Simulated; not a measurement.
# Timings for C6H10Si: HF and r²SCAN

C6H10Si (SMILES C#CC1(C[SiH3])CC1) has 17 atoms, and is taken here as neutral and with spin multiplicity 1. A run at the r²SCAN-D4/def2-SVP level (152 basis functions) took 1.7 s, on 4 threads of an Arm Neoverse V2. Every run below took under ten seconds.

Neighbour distances: Si–C 1.91 Å, C–C 1.20 to 1.52 Å, Si–H 1.46 to 1.47 Å, C–H 1.05 to 1.09 Å. Single points, run with an electronic-structure code. Each one ran with 4 threads of an Arm Neoverse V2.
- r²SCAN-D4 (def2-SVP, 152 functions; no search from other starts): 1.7 s; energy −523.60547 hartree
- HF (STO-3G, 49 functions): 0.16 s; energy −515.74994 hartree

No ratio is drawn from the two times, since the runs differ in settings.

The r²SCAN-D4/def2-SVP run was launched with `dft run input.yaml --threads 4 --pin off --max-ram 7830MiB --events-out events.jsonl --progress --plain --runs-dir runs`.

Each time is the wall time of a single run on a shared host, where other jobs can slow it. The program was a development build of December 2026, and later builds may differ in speed. Unless noted, its times include a search for a lower state from other starts. Results belong to these settings; their convergence is not shown here.
